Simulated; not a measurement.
# CrF2 at 11 levels of theory: results, times and hardware

CrF2 has 3 atoms, and is taken here as neutral and with spin multiplicity 1. A run at the CCSD(T)/def2-TZVPP level (126 basis functions) took 20 s, on 2 threads of an Arm Neoverse V2, building on an earlier run.

Neighbour distances: Cr–F 1.73 Å. Single points, run with an electronic-structure code. Settings: no search from other starts; started from an earlier run. Each one ran with 2 threads of an Arm Neoverse V2.

| Method | Basis | Energy (hartree) | Correlation energy (hartree) | HOMO–LUMO gap (eV) | Wall time | Notes |
| --- | --- | --- | --- | --- | --- | --- |
| PBE-D4 | def2-TZVP (107 functions) | −1243.81748 | – | – | 2.2 s |  |
| revPBE-D4 | def2-TZVP (107 functions) | −1244.06719 | – | – | 2.2 s |  |
| B97M-V | def2-TZVP (107 functions) | −1243.90705 | – | 0.68 | 11 s |  |
| r²SCAN-D4 | def2-TZVP (107 functions) | −1244.11179 | – | 0.17 | 6.5 s |  |
| HF | def2-TZVP (107 functions) | −1242.22228 | – | 12.23 | 1.1 s |  |
| B3LYP-D4 | def2-TZVP (107 functions) | −1244.25421 | – | 2.48 | 2.9 s |  |
| HSE06-D4 | def2-TZVP (107 functions) | −1243.79137 | – | 2.27 | 3.3 s |  |
| ωB97M-V | def2-TZVP (107 functions) | −1244.11721 | – | 8.46 | 16 s |  |
| PBE-QIDH | def2-TZVP (107 functions) | −1243.61950 | – | – | 3.2 s | 7 frozen orbitals |
| MP2 | def2-TZVP (107 functions) | −1243.11216 | −0.88988 | – | 4.1 s | 7 frozen orbitals |
| CCSD(T) | def2-TZVPP (126 functions) | −1243.25178 | −1.02348 | – | 20 s | 7 frozen orbitals |

No ratio to PBE-D4/def2-TZVP is drawn for the higher levels, because of different settings or a start from an earlier run.

The CCSD(T)/def2-TZVPP run was launched with `dft run in.yaml --threads 2 --pin off --events-out ev --progress --plain --max-ram 4352MiB`.

Times are wall-clock times, each measured once on a shared host, where other jobs can slow it. The program was a development build of December 2026, and later builds may differ in speed. Results belong to these settings; their convergence is not shown here.
